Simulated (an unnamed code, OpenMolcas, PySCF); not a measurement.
Timings for C3H4Be: PBE, CCSD(T) and more

C3H4Be has 8 atoms, and is taken here as neutral and with spin multiplicity 1. A run at the CCSD(T)/def2-TZVPP level (168 basis functions) finished in 15 s in the unnamed code, on 4 threads of an Arm Neoverse V1, building on an earlier run.

Neighbour distances: C–C 1.21 Å, Be–C 1.64 to 1.67 Å, C–H 1.07 to 1.10 Å. Single points, computed with the unnamed code. Settings: no search from other starts. Each one ran with 4 threads of an Arm Neoverse V1.

Method     Basis                       Energy (hartree)  Correlation energy (hartree)  HOMO–LUMO gap (eV)  Dipole (D)  Wall time  Notes
BLYP-D4    def2-TZVP (136 functions)   −131.41823        –                             5.40                –           0.85 s     started from an earlier run
PBE-D4     def2-TZVP (136 functions)   −131.26917        –                             5.46                –           0.70 s     started from an earlier run
B97M-V     def2-TZVP (136 functions)   −131.49086        –                             5.92                –           2.9 s      started from an earlier run
r²SCAN-D4  def2-TZVP (136 functions)   −131.37781        –                             5.99                0.27        1.8 s      started from an earlier run; also forces
HF         6-31G (44 functions)        −130.48756        –                             13.54               –           0.15 s
HSE06-D4   def2-TZVP (136 functions)   −131.27886        –                             6.74                –           0.95 s     started from an earlier run
PBE0-D4    def2-TZVP (136 functions)   −131.28758        –                             7.52                –           0.85 s     started from an earlier run
ωB97M-V    def2-TZVP (136 functions)   −131.40103        –                             11.38               –           2.8 s      started from an earlier run
PBE-QIDH   def2-TZVP (136 functions)   −131.26652        –                             –                   –           1.2 s      3 frozen orbitals; started from an earlier run
MP2        def2-TZVP (136 functions)   −131.10818        −0.53464                      –                   –           0.50 s     3 frozen orbitals; started from an earlier run
RPA@PBE    def2-TZVP (136 functions)   −131.44278        −0.89698                      –                   –           1.4 s      3 frozen orbitals; started from an earlier run
CCSD(T)    def2-TZVPP (168 functions)  −131.17613        −0.60106                      –                   –           15 s       3 frozen orbitals; started from an earlier run

No ratio to PBE-D4/def2-TZVP is drawn for the higher levels, because of different settings or a start from an earlier run.

Another geometry was used too. Neighbour distances: C–C 1.21 Å, Be–C 1.66 to 1.72 Å, C–H 1.06 to 1.09 Å. Single points, computed with PySCF 2.14.0. Each one ran with 1 thread of an Intel Xeon at 2.5 GHz (Skylake/Cascade Lake).

Method  Basis                      Energy (hartree)  Correlation energy (hartree)  HOMO–LUMO gap (eV)  Dipole (D)  Notes
HF      def2-SVP (71 functions)    −130.42443        –                             13.18               0.41        also forces
PBE0    def2-SVP (71 functions)    −131.13706        –                             7.47                0.34        also forces
B2PLYP  cc-pVTZ (176 functions)    −131.34741        –                             –                   –           3 frozen orbitals
MP2     def2-TZVP (136 functions)  −131.10682        −0.53380                      –                   –           3 frozen orbitals; also forces

The geometry is the same as just above. Single points, run with OpenMolcas 26.06. Each one ran with 1 thread of an Arm Neoverse V1.

Method  Basis                      Energy (hartree)  Correlation energy (hartree)  HOMO–LUMO gap (eV)  Dipole (D)  Notes
HF      def2-SVP (71 functions)    −130.42443        –                             13.18               0.41        also forces
B3LYP   def2-SVP (71 functions)    −131.32841        –                             6.98                0.38        also forces
B2PLYP  cc-pVTZ (176 functions)    −131.34746        –                             –                   –           3 frozen orbitals; RICD fitting
MP2     def2-TZVP (136 functions)  −131.10682        −0.53380                      –                   –           3 frozen orbitals

The CCSD(T)/def2-TZVPP run was launched with:
    dft run in.yaml --threads 4 --pin off --events-out ev --progress --plain --max-ram 3916MiB

Each time is the wall time of a single run on a shared host, where other jobs can slow it. The unnamed code was a development build of December 2026, and later builds may differ in speed. Results belong to these settings; their convergence is not shown here.
